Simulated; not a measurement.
# MgH2Se: results and run times by method

MgH2Se has 4 atoms, and is taken here as neutral and with spin multiplicity 1. A run at the CCSD(T)/def2-TZVPP level (108 basis functions) finished in 10 s, on 2 threads of an Intel Xeon Platinum 8259CL (Cascade Lake). Every run below took under a minute.

Neighbour distances: Se–H 1.47 Å. No bond of normal length joins Mg and H2Se, which come within 3.71 Å. Single points, run with an electronic-structure code. Settings: def2-TZVPP (108 functions). Each one ran with 2 threads of an Intel Xeon Platinum 8259CL (Cascade Lake).

| Method | Energy (hartree) | Correlation energy (hartree) | HOMO–LUMO gap (eV) | Wall time | Notes |
| --- | --- | --- | --- | --- | --- |
| PBE-D4 | −2602.33152 | – | – | 1.1 s |  |
| r²SCAN-D4 | −2602.77073 | – | – | 2.3 s |  |
| B3LYP-D4 | −2602.88586 | – | – | 1.4 s |  |
| PBE0-D4 | −2602.42719 | – | 4.47 | 1.7 s |  |
| ωB97M-V | −2602.66580 | – | – | 4.6 s |  |
| CCSD(T) | −2601.12370 | −0.51651 | – | 10 s | 10 frozen orbitals |

At the same numerical settings on the same kind of machine, r²SCAN-D4 took about 2.0 times as long as PBE-D4, ωB97M-V about 4.0 times and CCSD(T) about 8.7 times.

The CCSD(T) run was launched with `dft run in.yaml --threads 2 --pin off --events-out ev --progress --plain --max-ram 4352MiB`.

Times are wall-clock times, each measured once on a shared host, where other jobs can slow it. The times of the program are those of a development build of December 2026. Unless noted, its times include a search for a lower state from other starts. The results hold for the settings shown, and need not be converged.
